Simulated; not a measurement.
# C8S at 7 levels of theory: results, times and hardware

C8S has 9 atoms, and is taken here with a charge of +1 and with spin multiplicity 2. A run at the MP2/def2-TZVP level (285 basis functions) needed 9.0 s, on 4 threads of an Arm Neoverse V2, building on an earlier run. Every run below took under a minute.

Neighbour distances: C–S 1.65 to 1.81 Å, C–C 1.30 to 1.50 Å. Single points, computed with an electronic-structure code. Settings: def2-TZVP (285 functions); unrestricted; no search from other starts; started from an earlier run. Each one ran with 4 threads of an Arm Neoverse V2.

| Method | Energy (hartree) | Correlation energy (hartree) | Wall time | Notes |
| --- | --- | --- | --- | --- |
| LDA | −698.30593 | – | 3.4 s |  |
| PBE-D4 | −701.90706 | – | 7.5 s | also forces |
| r²SCAN-D4 | −702.23332 | – | 12 s |  |
| HF | −699.94249 | – | 14 s |  |
| HSE06-D4 | −701.89328 | – | 14 s |  |
| PBE0-D4 | −701.91634 | – | 12 s |  |
| MP2 | −701.02680 | −1.08429 | 9.0 s | 13 frozen orbitals |

No ratio to PBE-D4 is drawn for the higher levels, since the runs differ in settings. ⟨S²⟩ of the unrestricted determinant reaches 4.11, against 0.75 for a pure spin state.

The MP2 run was launched with `dft run in.yaml --threads 4 --pin off --events-out ev --progress --plain --max-ram 4787MiB`.

Times are wall-clock times, each measured once on a shared host, where other jobs can slow it. The program was a development build of December 2026, and later builds may differ in speed. Results belong to these settings; their convergence is not shown here.
